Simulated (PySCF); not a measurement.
# Timings for C4H8OSe: revPBE and PBE0

C4H8OSe (SMILES C=C(CO)[Se]C) has 14 atoms, and is taken here as neutral and with spin multiplicity 1. A TDDFT calculation at the PBE0/def2-SVPD level (208 basis functions) needed 50 s in PySCF, on 1 thread of an Arm Neoverse N1. Every run below took under five minutes.

Neighbour distances include: C–Se 1.93 to 1.94 Å, C–O 1.40 Å, C–C 1.32 to 1.51 Å, O–H 0.97 Å. TDDFT calculations with polarisability, computed with PySCF 2.14.0 (with in-house routines). Settings: density fitting. Hardware for each run: 1 thread of an Arm Neoverse N1.
- revPBE (ANO-RCC-VDZP, 137 functions; 3 singlets): 1.7 min; lowest singlet excitation 4.35 eV, HOMO–LUMO gap 4.21 eV
- PBE0 (def2-SVPD, 208 functions; 6 singlets and 2 triplets): 50 s; lowest singlet excitation 4.66 eV, HOMO–LUMO gap 6.02 eV

No cost ratio is given, since the runs differ in settings.

Each time is the wall time of a single run on a shared host, where other jobs can slow it. The results hold for the settings shown, and need not be converged.
